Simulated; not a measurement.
# What PBE and CCSD(T) cost for C2H3FGe

C2H3FGe (SMILES C#[C][GeH2][F]) has 7 atoms, and is taken here as neutral and with spin multiplicity 3, which need not be its ground state. A run at the CCSD(T)/cc-pVDZ level (84 basis functions) needed 45 s, on 1 thread of an AMD EPYC 9R45 (Zen 5).

Neighbour distances include: Ge–F 1.74 Å, Ge–C 1.89 Å, C–C 1.20 Å, Ge–H 1.53 Å. Single points, computed with an electronic-structure code. Settings: cc-pVDZ (84 functions); unrestricted. Each run used 1 thread of an AMD EPYC 9R45 (Zen 5).

| Method | Energy (hartree) | Correlation energy (hartree) | Wall time | Notes |
| --- | --- | --- | --- | --- |
| PBE | −2254.08019 | – | 13 s |  |
| SVWN5 | −2250.06835 | – | 7.5 s |  |
| r²SCAN | −2254.50624 | – | 27 s |  |
| HF | −2252.06923 | – | 8.1 s |  |
| HSE06 | −2254.13978 | – | 11 s |  |
| PBE0 | −2254.14765 | – | 12 s |  |
| ωB97M-V | −2254.41706 | – | 73 s |  |
| PBE-QIDH | −2253.69909 | – | 14 s | 12 frozen orbitals |
| MP2 | −2252.56514 | −0.49590 | 7.8 s | 12 frozen orbitals |
| RPA@PBE | −2252.85179 | −0.84013 | 17 s | 12 frozen orbitals |
| CCSD(T) | −2252.62648 | −0.55724 | 45 s | 12 frozen orbitals |

No ratio to PBE is drawn for the higher levels, because of different settings or searches for a lower state. MP2 gives 89 % of the correlation energy of CCSD(T).

The CCSD(T) run was launched with `dft run run.yaml --threads 1 --pin off --max-ram 2610MiB --events-out events.jsonl --progress --plain --runs-dir runs`.

Times are wall-clock times, each measured once on a shared host, where other jobs can slow it. The times of the program are those of a development build of December 2026. Unless noted, its times include a search for a lower state from other starts. Results belong to these settings; their convergence is not shown here.
